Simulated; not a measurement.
# C6H11F6N2P at 3 levels of theory: results, times and hardware

C6H11F6N2P has 26 atoms, and is taken here with a charge of −1 and with spin multiplicity 2. A run at the PBE0-D4/def2-SVP level (269 basis functions) finished in 9.0 s, on 4 threads of an Intel Xeon 6975P-C (Granite Rapids), building on an earlier run. Every run below took under five minutes.

Neighbour distances: P–F 1.63 to 1.65 Å, C–N 1.39 to 1.45 Å, C–C 1.36 to 1.53 Å, C–H 1.09 to 1.11 Å. No bond of normal length joins C6H11N2 and PF6, which come within 2.31 Å. Single points, run with an electronic-structure code. Settings: def2-SVP (269 functions); unrestricted; no search from other starts; started from an earlier run. Each run used 4 threads of an Intel Xeon 6975P-C (Granite Rapids).
- PBE-D4: 5.0 s; energy −1283.41002 hartree
- PBE0-D4: 9.0 s; energy −1283.47886 hartree

No ratio is drawn from the two times, because of a start from an earlier run. The highest filled level lies above zero in at least one run, where the extra charge is then held only by the finite basis.

Neighbour distances at the start: P–F 1.61 to 1.67 Å, C–N 1.34 to 1.47 Å, C–C 1.37 to 1.52 Å, C–H 1.09 to 1.10 Å. No bond of normal length joins C6H11N2 and PF6, which come within 2.19 Å. Geometry optimisation, run with an electronic-structure code. Settings: def2-SVP (269 functions); unrestricted; no search from other starts. r²SCAN-D4 took 1.9 min on 4 threads of an Intel Xeon 6975P-C (Granite Rapids). Result: energy −1284.08738 hartree.

The highest filled level lies above zero in at least one run, where the extra charge is then held only by the finite basis.

The PBE0-D4 run was launched with `dft run in.yaml --threads 4 --pin off --events-out ev --progress --plain --max-ram 6963MiB`.

Each time is the wall time of a single run on a shared host, where other jobs can slow it. The times of the program are those of a development build of December 2026. Results belong to these settings; their convergence is not shown here.
